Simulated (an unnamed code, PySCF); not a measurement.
# How long does CCSD(T) take for C2H4O2?

C2H4O2 (SMILES CC(=O)O) has 8 atoms, and is taken here as neutral and with spin multiplicity 3, which need not be its ground state. A run at the CCSD(T)/def2-TZVP level (148 basis functions) finished in 53 s in the unnamed code, on 4 threads of an Arm Neoverse V2.

Neighbour distances: C–O 1.34 to 1.42 Å, C–C 1.50 Å, O–H 0.98 Å, C–H 1.11 to 1.12 Å. Single point, run with the unnamed code. Settings: def2-TZVP (148 functions); unrestricted. CCSD(T) (4 frozen orbitals) took 53 s on 4 threads of an Arm Neoverse V2. Result: energy −228.58243 hartree, correlation energy −0.79419 hartree.

Another geometry was used too. Neighbour distances: C–O 1.20 to 1.36 Å, C–C 1.50 Å, O–H 0.97 Å, C–H 1.09 Å. Single point, run with PySCF 2.14.0. Settings: def2-TZVP (148 functions); unrestricted; density fitting; B3LYP-D4. Result: energy −228.99807 hartree, dipole 0.39 D.

The CCSD(T) run was launched with `dft run input.yaml --threads 4 --pin off --max-ram 8700MiB --events-out events.jsonl --progress --plain --runs-dir runs`.

Times are wall-clock times, each measured once on a host shared with other jobs, which makes it rough. The unnamed code was a development build of December 2026, and later builds may differ in speed. Unless noted, its times include a search for a lower state from other starts. The results hold for the settings shown, and need not be converged.
